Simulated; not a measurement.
# Timings for Ga12HO18: PBE, HSE06 and more

The system is a supercell of composition Ga12HO18. A run at the HSE06 level (31 atoms, 1×1×1 shifted k mesh) finished in 25 s, on 8 threads of an AMD EPYC 9R45 (Zen 5), building on an earlier run. Every run below took under a minute.

Cell: 31 atoms, edges of 9.250, 5.877 and 6.416 Å, angles of 103.3°, 103.9° and 90°, 10.61 Å³ per atom. Single points with forces, run with an electronic-structure code. Settings: a 1×1×1 shifted k mesh; spin-polarised; total moment held. Each run used 8 threads of an AMD EPYC 9R45 (Zen 5).

| Method | Basis | Gap (eV) | Largest force (eV/Å) | Net moment (μB) | Wall time | Notes |
| --- | --- | --- | --- | --- | --- | --- |
| PBE | PAW (an earlier set), 550 eV | 0.12 | 0.017 | 1.00 | 2.6 s |  |
| r²SCAN | PAW (an earlier set), 500 eV | 0.19 | 0.461 | 1.00 | 4.2 s |  |
| HSE06 | PAW (an earlier set), 420 eV | 0.70 | 0.638 | 1.00 | 25 s | started from an earlier run; also populations, field gradients and analysis of states |

No ratio to PBE is drawn for r²SCAN or HSE06, since the runs differ in settings. At one k point in this cell, the results of HSE06 may be off.

The HSE06 run was launched with `dft run input.yaml --threads 8 --pin off --max-ram 18841MiB --backend cpu --events-out ev --progress --plain --runs-dir out`.

Each time is the wall time of a single run on a host shared with other jobs, which makes it rough. The program was a development build of December 2026, and later builds may differ in speed. With spin, its times can include a search for a lower state. Gaps lie between the cell's highest filled and lowest empty level on the k mesh. The 1×1×1 mesh is coarse, and a denser one would cost more. The results hold for the settings shown, and need not be converged.
